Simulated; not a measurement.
# C3H7NO2 at 2 levels of theory: results, times and hardware

C3H7NO2 (SMILES CN=C(O)OC) has 13 atoms, and is taken here as neutral and with spin multiplicity 3, which need not be its ground state. A run at the ωB97M-V/aug-cc-pVDZ level (201 basis functions) finished in 63 s, on 4 threads of an Arm Neoverse V1. Every run below took under five minutes.

Neighbour distances: C–O 1.33 to 1.42 Å, C–N 1.26 to 1.44 Å, O–H 0.96 Å, C–H 1.09 to 1.10 Å. Single points with forces, computed with an electronic-structure code. Each one ran with 4 threads of an Arm Neoverse V1.

| Method | Basis | Energy (hartree) | Dipole (D) | Wall time | Notes |
| --- | --- | --- | --- | --- | --- |
| PBEsol | aug-cc-pVTZ (437 functions) | −322.05562 | 3.52 | 73 s | restricted open-shell |
| ωB97M-V | aug-cc-pVDZ (201 functions) | −323.42382 | 2.47 | 63 s | unrestricted |

No cost ratio is given, since the runs differ in settings.

The ωB97M-V/aug-cc-pVDZ run was launched with `dft run in.yaml --threads 4 --pin off --events-out ev --progress --plain --max-ram 10444MiB`.

Times are wall-clock times, each measured once on a host shared with other jobs, which makes it rough. The program was a development build of December 2026, and later builds may differ in speed. Unless noted, its times include a search for a lower state from other starts. Results belong to these settings; their convergence is not shown here.
